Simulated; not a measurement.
# How long does CCSD(T) take for CH2OSSn?

CH2OSSn (SMILES C1=[S]=[SnH][O]1) has 6 atoms, and is taken here as neutral and with spin multiplicity 1. A run at the CCSD(T)/def2-TZVP level (161 basis functions) finished in 77 s, on 2 threads of an Intel Xeon at 2.5 GHz (Skylake/Cascade Lake). Every run below took under five minutes.

Neighbour distances include: Sn–S 2.59 Å, Sn–O 2.35 Å, C–S 1.68 Å, C–O 1.24 Å. Single points, computed with an electronic-structure code. Each run used 2 threads of an Intel Xeon at 2.5 GHz (Skylake/Cascade Lake).

| Method | Basis | Energy (hartree) | HOMO–LUMO gap (eV) | Wall time | Notes |
| --- | --- | --- | --- | --- | --- |
| r²SCAN-D4 | def2-SVP (82 functions) | −726.82920 | 3.58 | 2.3 s | no search from other starts; core potential |
| HF | STO-3G (48 functions) | −6468.86810 | – | 1.3 s |  |

No cost ratio is given, since the runs differ in settings.

Another geometry was used too. Neighbour distances include: Sn–S 2.68 Å, Sn–O 2.28 Å, C–S 1.70 Å, C–O 1.26 Å. Single point, computed with an electronic-structure code. Settings: def2-TZVP (161 functions); core potential. CCSD(T) (11 frozen orbitals) took 77 s on 2 threads of an Intel Xeon at 2.5 GHz (Skylake/Cascade Lake). Result: energy −725.77067 hartree, correlation energy −0.91582 hartree.

The CCSD(T)/def2-TZVP run was launched with `dft run input.yaml --threads 2 --pin off --max-ram 4350MiB --events-out events.jsonl --progress --plain --runs-dir runs`.

Times are wall-clock times, each measured once on a shared host, where other jobs can slow it. The program was a development build of December 2026, and later builds may differ in speed. Unless noted, its times include a search for a lower state from other starts. The results hold for the settings shown, and need not be converged.
